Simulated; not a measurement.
# The cost of calculations on GaAlH2O

GaAlH2O has 5 atoms, and is taken here as neutral and with spin multiplicity 1. A run at the CCSD(T)/def2-TZVPP level (149 basis functions) took 28 s, on 2 threads of an Intel Xeon at 2.5 GHz (Skylake/Cascade Lake). Every run below took under a minute.

Neighbour distances include: Ga–Al 2.66 Å, Ga–O 2.15 Å, Al–O 1.83 Å, Al–H 1.62 Å. Single points, computed with an electronic-structure code. Each run used 2 threads of an Intel Xeon at 2.5 GHz (Skylake/Cascade Lake).
- r²SCAN-D4 (def2-SVP, 74 functions; no search from other starts): 2.1 s; energy −2243.27249 hartree
- HF (STO-3G, 34 functions): 2.1 s; energy −2214.81210 hartree

No ratio is drawn from the two times, since the runs differ in settings.

Another geometry was used too. Neighbour distances include: Ga–Al 2.67 Å, Ga–O 2.17 Å, Al–O 1.81 Å, Al–H 1.62 Å. Single point, run with an electronic-structure code. Settings: def2-TZVPP (149 functions). CCSD(T) (15 frozen orbitals) took 28 s on 2 threads of an Intel Xeon at 2.5 GHz (Skylake/Cascade Lake). Result: energy −2241.81621 hartree, correlation energy −0.56070 hartree.

The CCSD(T)/def2-TZVPP run was launched with `dft run input.yaml --threads 2 --pin off --max-ram 4350MiB --events-out events.jsonl --progress --plain --runs-dir runs`.

Each time is the wall time of a single run on a host shared with other jobs, which makes it rough. The times of the program are those of a development build of December 2026. Unless noted, its times include a search for a lower state from other starts. The results hold for the settings shown, and need not be converged.
